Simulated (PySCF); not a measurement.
# What BP86 and PBE0 cost for C3H2F3O3

C3H2F3O3 (SMILES O=C([O-])OC(F)C(F)F) has 11 atoms, and is taken here with a charge of −1 and with spin multiplicity 1. A TDDFT calculation at the PBE0/def2-SVPD level (214 basis functions) needed 34 s in PySCF, on 1 thread of an Arm Neoverse V1. Every run below took under a minute.

Neighbour distances: C–F 1.35 to 1.43 Å, C–O 1.19 to 1.64 Å, C–C 1.54 Å, C–H 1.10 to 1.11 Å. TDDFT calculations with polarisability, run with PySCF 2.14.0 (with in-house routines). Settings: def2-SVPD (214 functions); density fitting. Each one ran with 1 thread of an Arm Neoverse V1.
- BP86 (6 singlets): 40 s; lowest singlet excitation 5.58 eV, HOMO–LUMO gap 5.58 eV
- PBE0 (6 singlets and 2 triplets): 34 s; lowest singlet excitation 6.66 eV, HOMO–LUMO gap 7.51 eV

No cost ratio is given, since the runs differ in settings.

Times are wall-clock times, each measured once on a host shared with other jobs, which makes it rough. The results hold for the settings shown, and need not be converged.
